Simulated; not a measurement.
# The cost of calculations on CH5FSi2

CH5FSi2 (SMILES C[SiH]=[SiH]F) has 9 atoms, and is taken here as neutral and with spin multiplicity 1. A run at the r²SCAN-D4/def2-SVP level (89 basis functions) took 1.8 s, on 1 thread of an Intel Xeon Platinum 8488C (Sapphire Rapids).

Neighbour distances include: Si–Si 2.22 Å, Si–F 1.63 Å, Si–C 1.91 Å, Si–H 1.47 to 1.48 Å. Single points, computed with an electronic-structure code. Each one ran with 1 thread of an Intel Xeon Platinum 8488C (Sapphire Rapids).

| Method | Basis | Energy (hartree) | Wall time | Notes |
| --- | --- | --- | --- | --- |
| r²SCAN-D4 | def2-SVP (89 functions) | −719.51818 | 1.8 s | no search from other starts |
| HF | STO-3G (33 functions) | −709.48999 | 0.22 s |  |

No cost ratio is given, since the runs differ in settings.

The r²SCAN-D4/def2-SVP run was launched with `dft run input.yaml --threads 1 --pin off --max-ram 2610MiB --events-out events.jsonl --progress --plain --runs-dir runs`.

Times are wall-clock times, each measured once on a host shared with other jobs, which makes it rough. The times of the program are those of a development build of December 2026. Unless noted, its times include a search for a lower state from other starts. Results belong to these settings; their convergence is not shown here.
